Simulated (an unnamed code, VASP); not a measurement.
# The cost of calculations on TiRu2Ga

The system is a crystal of composition TiRu2Ga. A relaxation of cell and atoms at the r²SCAN level (4 atoms, 14×14×14 k mesh) finished in 1.8 min in the unnamed code, on 1 thread of an Arm Neoverse V2.

Starting cell: 4 atoms, space group Fm-3m, edges of 4.315 Å, angles of 60°, 14.21 Å³ per atom. Relaxation of cell and atoms, computed with the unnamed code. Settings: plane waves to 500 eV with PAW; a 14×14×14 k mesh; no spin polarisation. r²SCAN took 1.8 min on 1 thread of an Arm Neoverse V2. Result: relaxed volume 13.91 Å³/atom, no gap.

The cell is the same as at the start above. Single point, run with VASP 6.6.1. Settings: plane waves to 500 eV with PAW (Ga_d, Ru_pv, Ti_sv); a 6×6×6 k mesh; no spin polarisation; PBE. Result: no gap, pressure 0.0 GPa.

The r²SCAN run was launched with `dft run input.yaml --threads 1 --pin off --max-ram 2560MiB --backend cpu --events-out ev --progress --plain --runs-dir out`.

Times are wall-clock times, each measured once on a host shared with other jobs, which makes it rough. The times of the unnamed code are those of a development build of December 2026. Results belong to these settings; their convergence is not shown here.
